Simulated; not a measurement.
# What PBE and PBE0 cost for Ag2S

Ag2S has 3 atoms, and is taken here as neutral and with spin multiplicity 3, which need not be its ground state. A run at the PBE0-D4/def2-TZVP level (117 basis functions) took 2.8 s, on 4 threads of an Arm Neoverse V1. Every run below took under ten seconds.

Neighbour distances: Ag–S 2.35 Å. Single points, run with an electronic-structure code. Settings: def2-TZVP (117 functions); unrestricted; no search from other starts; core potential. Hardware for each run: 4 threads of an Arm Neoverse V1.

| Method | Energy (hartree) | Wall time | Notes |
| --- | --- | --- | --- |
| PBE-D4 | −692.03463 | 1.9 s | started from an earlier run |
| r²SCAN-D4 | −692.24173 | 4.8 s | started from an earlier run |
| PBE0-D4 | −692.01755 | 2.8 s |  |

No ratio to PBE-D4 is drawn for r²SCAN-D4 or PBE0-D4, because of different settings or a start from an earlier run.

The PBE0-D4 run was launched with `dft run in.yaml --threads 4 --pin off --events-out ev --progress --plain --max-ram 3916MiB`.

Each time is the wall time of a single run on a shared host, where other jobs can slow it. The program was a development build of December 2026, and later builds may differ in speed. The results hold for the settings shown, and need not be converged.
